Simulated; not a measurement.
# How long does HSE06 take for InGa2As3?

The system is a crystal of composition InGa2As3. A run at the HSE06 level (6 atoms, 6×6×6 k mesh) took 9.7 min, on 4 threads of an Arm Neoverse V2.

Cell: 6 atoms, space group I-4m2, edges of 9.234 Å, angles of 154.3°, 154.3° and 36.6°, 24.59 Å³ per atom. Single points with forces and stress, run with an electronic-structure code. Settings: no spin polarisation.
- PBE (plane waves to 420 eV with PAW; 8×8×8 mesh; also bands on a path): 20 s on 4 threads of an Arm Neoverse V2; gap 0.02 eV, pressure 2.5 GPa, largest force 0.008 eV/Å
- r²SCAN (plane waves to 500 eV with PAW; 6×6×6 mesh; also fields on a grid): 7.7 s on 4 threads of an Intel Xeon 6975P-C (Granite Rapids); gap 0.48 eV, pressure 0.0 GPa, largest force 0.002 eV/Å
- HSE06 (plane waves to 420 eV with PAW; 6×6×6 mesh; also bands on a path): 9.7 min on 4 threads of an Arm Neoverse V2; gap 0.83 eV, pressure 0.3 GPa, largest force 0.062 eV/Å

No ratio to PBE is drawn for r²SCAN or HSE06, since the runs differ in hardware or settings.

Starting cell: 6 atoms, space group I-4m2, edges of 9.351 Å, angles of 154.3°, 154.3° and 36.7°, 25.60 Å³ per atom. Relaxation of cell and atoms, run with an electronic-structure code. Settings: plane waves to 500 eV with PAW; an 8×8×8 k mesh; no spin polarisation. r²SCAN took 97 s on 4 threads of an Arm Neoverse V2. Result: relaxed volume 24.59 Å³/atom, gap 0.48 eV.

The HSE06 run was launched with `dft run input.yaml --threads 4 --pin off --max-ram 6451MiB --backend cpu --events-out ev --progress --plain --runs-dir out`.

Each time is the wall time of a single run on a host shared with other jobs, which makes it rough. The times of the program are those of a development build of December 2026. Gaps are read on the k mesh, which can miss the band edges. Results belong to these settings; their convergence is not shown here.
